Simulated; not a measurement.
The cost of calculations on AsF

AsF has 2 atoms, and is taken here as neutral and with spin multiplicity 1. A run at the CCSD(T)/def2-QZVPP level (146 basis functions) finished in 16 s, on 1 thread of an Arm Neoverse V2. Every run below took under a minute.

Neighbour distances: As–F 1.74 Å. Single points, computed with an electronic-structure code.

Method                Basis                       Energy (hartree)  Correlation energy (hartree)  Dipole (D)  Wall time  Hardware                                             Notes
LDA                   cc-pVTZ (73 functions)      −2331.83095       –                             –           2.4 s      1 thread, Arm Neoverse V2                            unrestricted
PBE                   cc-pVTZ (73 functions)      −2335.33111       –                             –           4.9 s      1 thread, Arm Neoverse V2                            unrestricted
r²SCAN                cc-pVTZ (73 functions)      −2335.70943       –                             1.43        11 s       1 thread, Arm Neoverse V2                            unrestricted; also forces
HF                    cc-pVTZ (73 functions)      −2333.70827       –                             –           1.2 s      1 thread, Arm Neoverse V2                            unrestricted
B3LYP                 cc-pVTZ (73 functions)      −2335.80325       –                             –           4.4 s      1 thread, Arm Neoverse V2                            unrestricted
HSE06                 cc-pVTZ (73 functions)      −2335.38953       –                             –           6.0 s      1 thread, Arm Neoverse V2                            unrestricted
PBE0                  cc-pVTZ (73 functions)      −2335.39160       –                             1.56        6.0 s      1 thread, Arm Neoverse V2                            unrestricted; also forces
B2PLYP                cc-pVTZ (73 functions)      −2335.29825       –                             –           4.2 s      1 thread, Arm Neoverse V2                            15 frozen orbitals; unrestricted
MP2                   def2-mTZVP (55 functions)   −2334.03918       −0.37713                      –           2.4 s      1 thread, Arm Neoverse V2                            10 frozen orbitals; unrestricted
RPA@PBE               cc-pVTZ (73 functions)      −2334.22813       −0.55924                      –           7.5 s      1 thread, Arm Neoverse V2                            15 frozen orbitals; unrestricted
FIC-NEVPT4(SD)(10,7)  cc-pVDZ (41 functions)      −2333.84222       –                             –           3.0 s      1 thread, Intel Xeon Platinum 8259CL (Cascade Lake)  frozen core
CCSD(T)               cc-pVTZ (73 functions)      −2334.04689       −0.39344                      –           3.4 s      1 thread, Arm Neoverse V2                            15 frozen orbitals; also forces
CCSD(T)               def2-QZVPP (146 functions)  −2334.09402       −0.42427                      –           16 s       1 thread, Arm Neoverse V2                            15 frozen orbitals

No ratio to PBE/cc-pVTZ is drawn for the higher levels, because of different hardware or settings or searches for a lower state. ⟨S²⟩ of the unrestricted determinant reaches 1.03, against 0.00 for a pure spin state.

The CCSD(T)/def2-QZVPP run was launched with:
    dft run in.yaml --threads 1 --pin off --events-out ev --progress --plain --max-ram 2393MiB

Times are wall-clock times, each measured once on a host shared with other jobs, which makes it rough. The program was a development build of December 2026, and later builds may differ in speed. Unless noted, its times include a search for a lower state from other starts. Results belong to these settings; their convergence is not shown here.
